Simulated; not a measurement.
# BH3S2O: results and run times by method

BH3S2O has 7 atoms, and is taken here as neutral and with spin multiplicity 1. A run at the CCSD(T)/def2-TZVPP level (188 basis functions) needed 50 s, on 2 threads of an Arm Neoverse V2.

Neighbour distances include: S–O 1.66 Å, B–S 1.80 Å, B–O 1.35 Å, S–H 1.34 to 1.35 Å. Single points, computed with an electronic-structure code. Settings: def2-TZVPP (188 functions). Each one ran with 2 threads of an Arm Neoverse V2.

| Method | Energy (hartree) | Correlation energy (hartree) | HOMO–LUMO gap (eV) | Wall time | Notes |
| --- | --- | --- | --- | --- | --- |
| PBE-D4 | −897.90787 | – | – | 2.1 s |  |
| r²SCAN-D4 | −898.25724 | – | – | 4.3 s |  |
| B3LYP-D4 | −898.41688 | – | – | 3.0 s |  |
| PBE0-D4 | −897.97477 | – | 5.86 | 3.0 s |  |
| ωB97M-V | −898.28738 | – | – | 8.5 s |  |
| CCSD(T) | −897.22295 | −0.76133 | – | 50 s | 12 frozen orbitals |

At the same numerical settings on the same kind of machine, r²SCAN-D4 took about 2.0 times as long as PBE-D4, ωB97M-V about 4.0 times and CCSD(T) about 24 times.

The CCSD(T) run was launched with `dft run in.yaml --threads 2 --pin off --events-out ev --progress --plain --max-ram 4352MiB`.

Times are wall-clock times, each measured once on a host shared with other jobs, which makes it rough. The program was a development build of December 2026, and later builds may differ in speed. Unless noted, its times include a search for a lower state from other starts. The results hold for the settings shown, and need not be converged.
